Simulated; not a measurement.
# Timings for B2N2H4F4: HF and ωB97M-V

B2N2H4F4 has 12 atoms, and is taken here with a charge of −1 and with spin multiplicity 2. A run at the ωB97M-V/cc-pVDZ level (132 basis functions) finished in 22 s, on 4 threads of an Arm Neoverse V2.

Neighbour distances: B–F 1.36 Å, B–N 1.60 Å, N–H 1.01 Å. Single points, computed with an electronic-structure code. Settings: density fitting. Each one ran with 4 threads of an Arm Neoverse V2.

| Method | Basis | Energy (hartree) | Wall time | Notes |
| --- | --- | --- | --- | --- |
| HF | aug-cc-pVTZ (460 functions) | −558.93450 | 60 s | unrestricted; also forces |
| ωB97M-V | cc-pVDZ (132 functions) | −561.11505 | 22 s | restricted open-shell |

No ratio is drawn from the two times, since the runs differ in settings.

The ωB97M-V/cc-pVDZ run was launched with `dft run in.yaml --threads 4 --pin off --events-out ev --progress --plain --max-ram 11315MiB`.

Times are wall-clock times, each measured once on a host shared with other jobs, which makes it rough. The program was a development build of December 2026, and later builds may differ in speed. Unless noted, its times include a search for a lower state from other starts. The results hold for the settings shown, and need not be converged.
